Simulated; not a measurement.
# Timings for CMgO2: r²SCAN, CCSD(T) and more

CMgO2 (SMILES [O]1[C+]2[O][Mg-]12) has 4 atoms, and is taken here as neutral and with spin multiplicity 3, which need not be its ground state. A run at the CCSD(T)/def2-TZVPP level (125 basis functions) needed 4.7 min, on 1 thread of an AMD EPYC (Zen 3).

Neighbour distances: Mg–O 2.12 Å, Mg–C 2.37 Å, C–O 1.25 Å. Single points, run with an electronic-structure code. Settings: unrestricted. Hardware for each run: 1 thread of an AMD EPYC (Zen 3).
- PBE0 (def2-TZVPD, 152 functions; also forces): 20 s; energy −388.38648 hartree, dipole 2.19 D
- CCSD(T) (def2-TZVPP, 125 functions; 4 frozen orbitals): 4.7 min; energy −388.09393 hartree, correlation energy −0.79877 hartree

No ratio is drawn from the two times, since the runs differ in settings.

Another geometry was used too. Neighbour distances: Mg–O 2.05 to 2.06 Å, Mg–C 2.24 Å, C–O 1.24 Å. Single point, computed with an electronic-structure code. Settings: def2-SVP (60 functions); unrestricted; no search from other starts. r²SCAN-D4 took 6.9 s on 1 thread of an AMD EPYC (Zen 3). Result: energy −388.27924 hartree.

The CCSD(T)/def2-TZVPP run was launched with `dft run input.yaml --threads 1 --pin off --max-ram 2610MiB --events-out events.jsonl --progress --plain --runs-dir runs`.

Each time is the wall time of a single run on a host shared with other jobs, which makes it rough. The times of the program are those of a development build of December 2026. Unless noted, its times include a search for a lower state from other starts. Results belong to these settings; their convergence is not shown here.
